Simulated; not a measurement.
# Timings for AlSiH3OF: PBE, CCSD(T) and more

AlSiH3OF has 7 atoms, and is taken here with a charge of −1 and with spin multiplicity 1. A run at the CCSD(T)/def2-TZVPPD level (227 basis functions) needed 2.1 min, on 2 threads of an Arm Neoverse V1.

Neighbour distances include: Al–Si 2.57 Å, Al–F 1.71 Å, Si–O 1.68 Å, Al–H 1.64 to 1.67 Å. Single points, run with an electronic-structure code. Settings: def2-TZVPPD (227 functions). Hardware for each run: 2 threads of an Arm Neoverse V1.
- PBE-D4: 3.2 s; energy −708.55642 hartree
- r²SCAN-D4: 6.5 s; energy −708.87683 hartree
- B3LYP-D4: 4.4 s; energy −709.07096 hartree
- PBE0-D4: 4.2 s; energy −708.59956 hartree, HOMO–LUMO gap 2.65 eV
- ωB97M-V: 16 s; energy −708.92645 hartree
- CCSD(T) (12 frozen orbitals): 2.1 min; energy −707.85694 hartree, correlation energy −0.76539 hartree

With matching settings and hardware, r²SCAN-D4 took about 2.1 times as long as PBE-D4, ωB97M-V about 4.9 times and CCSD(T) about 39 times.

The CCSD(T) run was launched with `dft run in.yaml --threads 2 --pin off --events-out ev --progress --plain --max-ram 4352MiB`.

Times are wall-clock times, each measured once on a host shared with other jobs, which makes it rough. The program was a development build of December 2026, and later builds may differ in speed. Unless noted, its times include a search for a lower state from other starts. Results belong to these settings; their convergence is not shown here.
